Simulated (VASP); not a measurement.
Si: results and run times by method

The system is a periodic cell of composition Si. A run at the HSE06 level (72 atoms, 1×1×1 k mesh) took 5.2 min in VASP, with 4 MPI ranks on an Intel Xeon 6975P-C (Granite Rapids). Every run below took under ten minutes.

Cell: 72 atoms, space group P1, edges of 15.397, 11.548 and 11.548 Å, angles of 60°, 20.16 Å³ per atom. Single points with forces and stress, run with VASP 6.6.1. Settings: a 1×1×1 k mesh; no spin polarisation.

Method  Basis             Gap (eV)  Pressure (GPa)  Largest force (eV/Å)  Wall time  Hardware                                          Notes
PBE     PAW (Si), 500 eV  0.63      2.5             3.002                 4.5 min    1 MPI rank, AMD EPYC 9R45 (Zen 5)
HSE06   PAW (Si), 400 eV  1.26      0.6             3.140                 5.2 min    4 MPI ranks, Intel Xeon 6975P-C (Granite Rapids)  PRECFOCK = Fast; also fields on a grid

No ratio is drawn from the two times, since the runs differ in hardware and settings. The forces show that the atoms are well away from equilibrium. The time of HSE06 includes a first step with PBE, which took 49 s.

Each step of the HSE06 run was launched with:
    mpirun -np 4 vasp_gam > vasp.out

Times are wall-clock times, each measured once on a host shared with other jobs, which makes it rough. Gaps are read on the k mesh, which can miss the band edges. Results belong to these settings; their convergence is not shown here.
